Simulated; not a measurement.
# What PBE and CCSD(T) cost for PbS2

PbS2 has 3 atoms, and is taken here as neutral and with spin multiplicity 1. A run at the CCSD(T)/def2-TZVPP level (134 basis functions) finished in 7.0 s, on 4 threads of an AMD EPYC 7R43 (Zen 3), building on an earlier run. Every run below took under ten seconds.

Neighbour distances: Pb–S 2.36 Å, S–S 1.95 Å. Single points, computed with an electronic-structure code. Settings: no search from other starts; core potential; started from an earlier run. Each run used 4 threads of an AMD EPYC 7R43 (Zen 3).
- LDA (def2-TZVP, 124 functions): 0.60 s; energy −986.31847 hartree, HOMO–LUMO gap 1.77 eV
- PBE-D4 (def2-TZVP, 124 functions; also forces): 1.0 s; energy −989.00418 hartree, HOMO–LUMO gap 1.77 eV, dipole 5.21 D
- r²SCAN-D4 (def2-TZVP, 124 functions): 2.0 s; energy −989.33294 hartree, HOMO–LUMO gap 1.95 eV
- LC-ωPBE (def2-TZVP, 124 functions): 1.4 s; energy −989.04488 hartree, HOMO–LUMO gap 6.55 eV
- PBE0-D4 (def2-TZVP, 124 functions): 1.4 s; energy −989.01433 hartree, HOMO–LUMO gap 3.00 eV
- CCSD(T) (def2-TZVPP, 134 functions; 14 frozen orbitals): 7.0 s; energy −987.67364 hartree, correlation energy −0.78443 hartree

No ratio to PBE-D4/def2-TZVP is drawn for the higher levels, since the runs differ in settings.

The CCSD(T)/def2-TZVPP run was launched with `dft run in.yaml --threads 4 --pin off --events-out ev --progress --plain --max-ram 3916MiB`.

Each time is the wall time of a single run on a host shared with other jobs, which makes it rough. The times of the program are those of a development build of December 2026. Results belong to these settings; their convergence is not shown here.
